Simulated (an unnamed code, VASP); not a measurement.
CsScI4 at 2 levels of theory: results, times and hardware

The system is a crystal of composition CsScI4. A relaxation of cell and atoms at the r²SCAN+rVV10 level (6 atoms, 4×4×4 k mesh) needed 3.9 min in the unnamed code, on 2 threads of an Arm Neoverse V2.

Starting cell: 6 atoms, space group I-4, edges of 7.334 Å, angles of 100.4°, 100.4° and 129.7°, 45.81 Å³ per atom. Relaxation of cell and atoms, run with the unnamed code. Further output: fields on a grid. Settings: plane waves to 500 eV with PAW; a 4×4×4 k mesh; no spin polarisation. r²SCAN+rVV10 took 3.9 min on 2 threads of an Arm Neoverse V2. Result: relaxed volume 45.72 Å³/atom, gap 3.18 eV.

The cell is the same as at the start above. Single point with forces and stress, computed with VASP 6.6.1. Settings: plane waves to 500 eV with PAW (Cs_sv, I, Sc_sv); a 4×4×4 k mesh; no spin polarisation; PBEsol. Result: gap 2.84 eV, pressure 0.0 GPa, largest force 0.020 eV/Å.

The r²SCAN+rVV10 run was launched with:
    dft run input.yaml --threads 2 --pin off --max-ram 2211MiB --backend cpu --events-out ev --progress --plain --runs-dir out

Times are wall-clock times, each measured once on a shared host, where other jobs can slow it. The times of the unnamed code are those of a development build of December 2026. Gaps are read on the k mesh, which can miss the band edges. Results belong to these settings; their convergence is not shown here.
